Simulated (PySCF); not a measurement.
# How long does B3LYP take for C14H12ClN3S?

C14H12ClN3S (SMILES S=C(NN=Cc1ccc(Cl)cc1)Nc1ccccc1) has 31 atoms, and is taken here as neutral and with spin multiplicity 1. An NMR calculation at the B3LYP/pcSseg-1 level (397 basis functions) finished in 5.8 min in PySCF, on 1 thread of an AMD EPYC 9R14 (Zen 4).

Neighbour distances include: C–Cl 1.73 Å, C–S 1.65 Å, N–N 1.33 Å, C–N 1.28 to 1.39 Å. NMR calculations, computed with PySCF 2.14.0 (with in-house routines). Settings: pcSseg-1 (397 functions); density fitting. Each run used 1 thread of an AMD EPYC 9R14 (Zen 4).

| Method | Mean C shielding (ppm) | Mean H shielding (ppm) | HOMO–LUMO gap (eV) | Wall time | Notes |
| --- | --- | --- | --- | --- | --- |
| PBE | 48.1 | 23.73 | 2.36 | 6.8 min |  |
| B3LYP | 43.7 | 23.91 | 3.83 | 5.8 min |  |
| PBE0 | 49.4 | 23.67 | 4.20 | 6.8 min | also fields on a grid |

No ratio to PBE is drawn for B3LYP or PBE0, because of different settings or possibly different loads on the hosts. A busy host probably lengthened the runs of PBE, B3LYP and PBE0.

Times are wall-clock times, each measured once on a host shared with other jobs, which makes it rough. Results belong to these settings; their convergence is not shown here.
